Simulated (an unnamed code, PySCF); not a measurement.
What PBE and CCSDT(Q) cost for CH2Cl

CH2Cl has 4 atoms, and is taken here with a charge of +1 and with spin multiplicity 1. A run at the CCSDT(Q)/cc-pVTZ level (92 basis functions) took 11 s in the unnamed code, on one NVIDIA H100 GPU and 2 threads of an AMD EPYC 7R13 (Zen 3). Every run below took under a minute.

Neighbour distances: C–Cl 1.69 Å, C–H 1.08 Å. Single points, run with the unnamed code. Settings: cc-pVTZ (92 functions).

Method    Energy (hartree)  Correlation energy (hartree)  HOMO–LUMO gap (eV)  Wall time  Hardware                                            Notes
PBE       −498.90983        –                             2.75                0.67 s     1 thread, AMD EPYC 7R13 (Zen 3)
r²SCAN    −499.09165        –                             –                   1.7 s      1 thread, AMD EPYC 7R13 (Zen 3)                     also forces
HF        −498.20161        –                             –                   0.79 s     1 thread, AMD EPYC 7R13 (Zen 3)                     unrestricted
B3LYP     −499.16779        –                             –                   0.82 s     1 thread, AMD EPYC 7R13 (Zen 3)
PBE0      −498.94695        –                             5.30                1.0 s      1 thread, AMD EPYC 7R13 (Zen 3)                     also forces
ωB97X-V   −499.06713        –                             –                   2.1 s      1 thread, AMD EPYC 7R13 (Zen 3)
B2PLYP    −498.98569        –                             –                   1.4 s      1 thread, AMD EPYC 7R13 (Zen 3)                     6 frozen orbitals
RPA@PBE   −498.75233        −0.57744                      –                   1.1 s      1 thread, AMD EPYC 7R13 (Zen 3)                     6 frozen orbitals
CCSD(T)   −498.57778        −0.37617                      –                   8.5 s      1 thread, AMD EPYC 7R13 (Zen 3)                     6 frozen orbitals; also forces
BCCD(T)   −498.57781        −0.37619                      –                   2.0 s      1 thread, AMD EPYC 7R13 (Zen 3)                     6 frozen orbitals
CCSDT(Q)  −498.57983        −0.37822                      –                   11 s       1 × NVIDIA H100 + 2 threads, AMD EPYC 7R13 (Zen 3)  6 frozen orbitals

At the same numerical settings on the same kind of machine, B2PLYP took about 0.64 times as long as ωB97X-V, RPA@PBE about 0.52 times and BCCD(T) about as long. A ratio under one can come from fewer iterations or a quieter host. No ratio to ωB97X-V is drawn for CCSD(T) or CCSDT(Q), since the runs differ in hardware or settings. CCSDT(Q) lies 2.05 millihartree below CCSD(T).

Another geometry was used too. Neighbour distances: C–Cl 1.59 Å, C–H 1.10 Å. Single points, run with PySCF 2.14.0 (with in-house routines).

Method       Basis                        Energy (hartree)  Correlation energy (hartree)  HOMO–LUMO gap (eV)  Notes
BLYP-D3(BJ)  def2-TZVP (80 functions)     −499.13988        –                             3.01                density fitting
HF           ma-def2-TZVP (88 functions)  −498.20062        –                             13.32               density fitting
PBE0-D3(BJ)  cc-pVTZ (92 functions)       −498.95433        –                             5.57                density fitting
MP2          ma-def2-TZVP (88 functions)  −498.52301        −0.32235                      –                   6 frozen orbitals
CCSD(T)      ma-def2-TZVP (88 functions)  −498.57014        −0.36948                      –                   6 frozen orbitals

No ratio to BLYP-D3(BJ)/def2-TZVP is drawn for PBE0-D3(BJ)/cc-pVTZ, MP2/ma-def2-TZVP or CCSD(T)/ma-def2-TZVP, since the runs differ in hardware or settings. MP2/ma-def2-TZVP gives 87 % of the correlation energy of CCSD(T)/ma-def2-TZVP.

The CCSDT(Q)/cc-pVTZ run was launched with:
    dft run in.yaml --threads 2 --pin off --events-out ev --progress --plain --max-ram 24576MiB --backend cuda --devices 0, --max-vram 18GiB

Times are wall-clock times, each measured once on a host shared with other jobs, which makes it rough. Other jobs may have used the GPU too. The times of the unnamed code are those of a development build of December 2026. Unless noted, its times include a search for a lower state from other starts. The results hold for the settings shown, and need not be converged.
